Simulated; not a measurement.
Timings for AlGeH5O2: HF and r²SCAN

AlGeH5O2 (SMILES [OH][AlH2-][GeH+][OH]) has 9 atoms, and is taken here as neutral and with spin multiplicity 1. A run at the r²SCAN-D4/def2-SVP level (103 basis functions) took 1.4 s, on 2 threads of an Intel Xeon at 2.7 GHz. Every run below took under ten seconds.

Neighbour distances include: Al–Ge 2.72 Å, Ge–O 1.74 Å, Al–O 1.65 Å, Ge–H 1.70 Å. Single points, computed with an electronic-structure code. Hardware for each run: 2 threads of an Intel Xeon at 2.7 GHz.

Method     Basis                     Energy (hartree)  Wall time  Notes
r²SCAN-D4  def2-SVP (103 functions)  −2472.33678       1.4 s      no search from other starts
HF         STO-3G (42 functions)     −2441.28574       0.37 s

No cost ratio is given, since the runs differ in settings.

The r²SCAN-D4/def2-SVP run was launched with:
    dft run input.yaml --threads 2 --pin off --max-ram 4350MiB --events-out events.jsonl --progress --plain --runs-dir runs

Each time is the wall time of a single run on a shared host, where other jobs can slow it. The program was a development build of December 2026, and later builds may differ in speed. Unless noted, its times include a search for a lower state from other starts. The results hold for the settings shown, and need not be converged.
